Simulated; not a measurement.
SiF5 at 11 levels of theory: results, times and hardware

SiF5 has 6 atoms, and is taken here as neutral and with spin multiplicity 2. A run at the CCSD(T)/def2-SVP level (88 basis functions) finished in 92 s, on 1 thread of an Arm Neoverse V1. Every run below took under five minutes.

Neighbour distances: Si–F 1.59 Å. No bond of normal length joins F and SiF4, which come within 2.62 Å. Single points, run with an electronic-structure code. Settings: def2-SVP (88 functions); unrestricted. Each one ran with 1 thread of an Arm Neoverse V1.

Method     Energy (hartree)  Correlation energy (hartree)  Wall time  Notes
BLYP       −788.30164        –                             23 s
PBE        −787.72119        –                             26 s
r²SCAN     −788.12022        –                             65 s
HF         −785.81270        –                             11 s
B3LYP      −788.36062        –                             21 s
CAM-B3LYP  −788.24550        –                             26 s
PBE0-D4    −787.75896        –                             23 s
B2PLYP     −787.87259        –                             36 s       10 frozen orbitals
MP2        −786.78154        −0.96884                      13 s       10 frozen orbitals
RPA@PBE    −787.17735        −1.43123                      49 s       10 frozen orbitals
CCSD(T)    −786.81239        −0.99970                      92 s       10 frozen orbitals

No ratio to PBE is drawn for the higher levels, because of different settings or searches for a lower state. MP2 gives 97 % of the correlation energy of CCSD(T).

The CCSD(T) run was launched with:
    dft run job.yaml --threads 1 --pin off --max-ram 3480MiB --events-out events.jsonl --progress --plain --runs-dir runs

Times are wall-clock times, each measured once on a shared host, where other jobs can slow it. The times of the program are those of a development build of December 2026. Unless noted, its times include a search for a lower state from other starts. Results belong to these settings; their convergence is not shown here.
